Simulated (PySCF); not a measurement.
How long does PBE0 take for CH5BN2?

CH5BN2 (SMILES C=NBN) has 9 atoms, and is taken here as neutral and with spin multiplicity 1. An NMR calculation at the PBE0/pcSseg-1 level (93 basis functions) finished in 10 s in PySCF, on 1 thread of an Intel Xeon at 2.5 GHz. Every run below took under a minute.

Neighbour distances include: C–N 1.25 Å, B–N 1.40 to 1.41 Å, N–H 1.01 Å, C–H 1.11 Å. NMR calculations, computed with PySCF 2.14.0 (with in-house routines). Settings: density fitting. Each run used 1 thread of an Intel Xeon at 2.5 GHz.

Method  Basis                     Mean C shielding (ppm)  Mean H shielding (ppm)  HOMO–LUMO gap (eV)  Wall time  Notes
B97-2   pcSseg-2 (214 functions)  31.1                    26.24                   5.81                36 s
PBE0    pcSseg-1 (93 functions)   26.3                    25.90                   6.26                10 s       continuum solvent, dimethylsulfoxide

No ratio is drawn from the two times, since the runs differ in settings.

Each time is the wall time of a single run on a shared host, where other jobs can slow it. Results belong to these settings; their convergence is not shown here.
